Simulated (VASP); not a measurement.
# Timings for Ir3B: PBE and r²SCAN

The system is a crystal of composition Ir3B. A run at the r²SCAN-D3(BJ) level (4 atoms, 12×12×12 k mesh) finished in 4.4 min in VASP, with 1 MPI rank on an AMD EPYC (Zen 5).

Cell: 4 atoms, space group Pm-3m, edges of 3.746 Å, angles of 90°, 13.14 Å³ per atom. Single points, computed with VASP 6.6.1. Settings: a 12×12×12 k mesh; no spin polarisation. Each run used 1 MPI rank on an AMD EPYC (Zen 5).
- PBE (plane waves to 500 eV with PAW (B, Ir)): 54 s; no gap, pressure 0.4 GPa
- r²SCAN-D3(BJ) (plane waves to 550 eV with PAW (B, Ir)): 4.4 min; no gap, pressure −6.5 GPa

No cost ratio is given, since the runs differ in settings. The time of r²SCAN-D3(BJ) includes a first step with PBE, which took 52 s.

Each step of the r²SCAN-D3(BJ) run was launched with `mpirun -np 1 vasp_std > vasp.out`.

Each time is the wall time of a single run on a host shared with other jobs, which makes it rough. Results belong to these settings; their convergence is not shown here.
